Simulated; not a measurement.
# CNaSeSi at 2 levels of theory: results, times and hardware

CNaSeSi (SMILES [C]1=[Si]2[Na-][Se+]12) has 4 atoms, and is taken here as neutral and with spin multiplicity 2. A run at the r²SCAN-D4/def2-SVP level (79 basis functions) finished in 18 s, on 1 thread of an AMD EPYC (Zen 3). Every run below took under a minute.

Neighbour distances include: Si–Se 2.51 Å, Na–Se 2.72 Å, C–Se 1.90 Å, Na–Si 2.79 Å. Single points, run with an electronic-structure code. Settings: unrestricted. Each one ran with 1 thread of an AMD EPYC (Zen 3).

| Method | Basis | Energy (hartree) | Wall time | Notes |
| --- | --- | --- | --- | --- |
| r²SCAN-D4 | def2-SVP (79 functions) | −2890.79157 | 18 s | no search from other starts |
| HF | STO-3G (41 functions) | −2856.29972 | 13 s |  |

No ratio is drawn from the two times, since the runs differ in settings. ⟨S²⟩ of the unrestricted determinant reaches 1.58, against 0.75 for a pure spin state. A busy host probably lengthened the run of HF/STO-3G.

The r²SCAN-D4/def2-SVP run was launched with `dft run input.yaml --threads 1 --pin off --max-ram 2610MiB --events-out events.jsonl --progress --plain --runs-dir runs`.

Each time is the wall time of a single run on a host shared with other jobs, which makes it rough. The times of the program are those of a development build of December 2026. Unless noted, its times include a search for a lower state from other starts. Results belong to these settings; their convergence is not shown here.
